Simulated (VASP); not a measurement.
# The cost of calculations on Ga7Si2P7

The system is an interface cell of composition Ga7Si2P7. A run at the HSE06 level (16 atoms, 4×3×1 k mesh) finished in 23 min in VASP, with 4 MPI ranks on an Intel Xeon Platinum 8375C (Ice Lake).

Cell: 16 atoms, edges of 3.842, 5.433 and 15.381 Å, angles of 90°. Single points with forces and stress, run with VASP 6.6.1. Settings: no spin polarisation.
- PBEsol (plane waves to 400 eV with PAW (Ga_d, P, Si); 6×4×2 mesh): 6.4 min with 1 MPI rank on an AMD EPYC (Zen 5); gap 1.14 eV, largest force 0.009 eV/Å
- r²SCAN (plane waves to 440 eV with PAW (Ga_d, P, Si); 4×3×1 mesh; also fields on a grid): 7.3 min with 1 MPI rank on an AMD EPYC 7R13 (Zen 3); gap 1.52 eV, largest force 0.080 eV/Å
- HSE06 (plane waves to 400 eV with PAW (Ga_d, P, Si); 4×3×1 mesh; PRECFOCK = Fast; also fields on a grid): 23 min with 4 MPI ranks on an Intel Xeon Platinum 8375C (Ice Lake); gap 1.91 eV, largest force 0.140 eV/Å

No ratio to PBEsol is drawn for r²SCAN or HSE06, since the runs differ in hardware and settings. The times of r²SCAN and HSE06 include a first step with PBE, which took 1.9 min and 47 s. A busy host probably lengthened the run of r²SCAN.

Each step of the HSE06 run was launched with `mpirun -np 4 vasp_std > vasp.out`.

Each time is the wall time of a single run on a shared host, where other jobs can slow it. Gaps lie between the cell's highest filled and lowest empty level on the k mesh. Results belong to these settings; their convergence is not shown here.
